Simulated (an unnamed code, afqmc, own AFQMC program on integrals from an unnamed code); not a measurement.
# SiNH2 at 12 levels of theory: results, times and hardware

SiNH2 has 4 atoms, and is taken here with a charge of +1 and with spin multiplicity 1.

Neighbour distances: Si–N 1.71 Å, N–H 1.01 Å. Single points, computed with the unnamed code.

| Method | Basis | Energy (hartree) | Correlation energy (hartree) | HOMO–LUMO gap (eV) | Wall time | Hardware | Notes |
| --- | --- | --- | --- | --- | --- | --- | --- |
| PBE | cc-pVDZ (42 functions) | −344.93279 | – | 3.68 | 0.51 s | 1 thread, Arm Neoverse V1 |  |
| r²SCAN | cc-pVDZ (42 functions) | −345.08379 | – | – | 1.4 s | 1 thread, Arm Neoverse V1 | also forces |
| HF | cc-pVDZ (42 functions) | −344.28061 | – | – | 0.39 s | 1 thread, Arm Neoverse V1 | unrestricted |
| B3LYP | cc-pVDZ (42 functions) | −345.16953 | – | – | 0.63 s | 1 thread, Arm Neoverse V1 |  |
| r²SCANh | cc-pVDZ (42 functions) | −345.07886 | – | – | 1.3 s | 1 thread, Arm Neoverse V1 |  |
| ωB97M-V | cc-pVDZ (42 functions) | −345.11705 | – | 10.33 | 3.1 s | 1 thread, Arm Neoverse V1 | also forces |
| PBE-QIDH | cc-pVDZ (42 functions) | −344.84533 | – | – | 0.93 s | 1 thread, Arm Neoverse V1 | 6 frozen orbitals |
| RPA@PBE | cc-pVDZ (42 functions) | −344.66111 | −0.39718 | – | 1.1 s | 1 thread, Arm Neoverse V1 | 6 frozen orbitals |
| CCSD(T) | cc-pVDZ (42 functions) | −344.54775 | −0.26714 | – | 0.87 s | 1 thread, Arm Neoverse V1 | 6 frozen orbitals; also forces |
| CCSD(T) | def2-TZVPP (101 functions) | −344.63266 | −0.31941 | – | 1.9 s | 1 × NVIDIA H100 + 1 thread, AMD EPYC 7R13 (Zen 3) | 6 frozen orbitals |
| CCSD(T) | def2-QZVPP (187 functions) | −344.66123 | −0.33712 | – | 13 s | 1 thread, Arm Neoverse V2 | 6 frozen orbitals |
| BCCD(T) | cc-pVDZ (42 functions) | −344.54776 | −0.26715 | – | 0.48 s | 1 thread, Arm Neoverse V1 | 6 frozen orbitals |
| CCSDT(Q) | cc-pVDZ (42 functions) | −344.54926 | −0.26865 | – | 3.5 s | 1 thread, Arm Neoverse V1 | 6 frozen orbitals |

With matching settings and hardware, RPA@PBE/cc-pVDZ took about 0.88 times as long as r²SCANh/cc-pVDZ, and CCSDT(Q)/cc-pVDZ about 2.7 times. A ratio under one can come from fewer iterations or a quieter host. No ratio to r²SCANh/cc-pVDZ is drawn for the other higher levels, because of different hardware or settings or a very short run. CCSDT(Q)/cc-pVDZ lies 1.51 millihartree below CCSD(T)/cc-pVDZ.

The geometry is the same as above. Single point, computed with afqmc (an in-house AFQMC program). Settings: cc-pVTZ (92 functions); 10 correlated electrons; integrals made beforehand. AFQMC/CISD (phaseless, with the CISD trial state; statistical error 0.19 millihartree) result: energy −344.63612 hartree.

The AFQMC/CISD/cc-pVTZ run was launched with `afqmc ham --method phaseless --trial cisd --walkers 1800 --populations 20 --least-time 60 --time-step 0.005 --steps-per-block 50 --equilibration-blocks 28 --max-blocks 4000 --target-error 0.00019 --factor-cut 1e-05 --seed 9924 --release-times 0.24,0.5,1,1.5 --release-step 0.02 --release-every 3 --taylor-order 6`.

Each time is the wall time of a single run on a host shared with other jobs, which makes it rough. Other jobs may have used the GPU too. The times of the unnamed code are those of a development build of December 2026. Unless noted, its times include a search for a lower state from other starts. The results hold for the settings shown, and need not be converged.
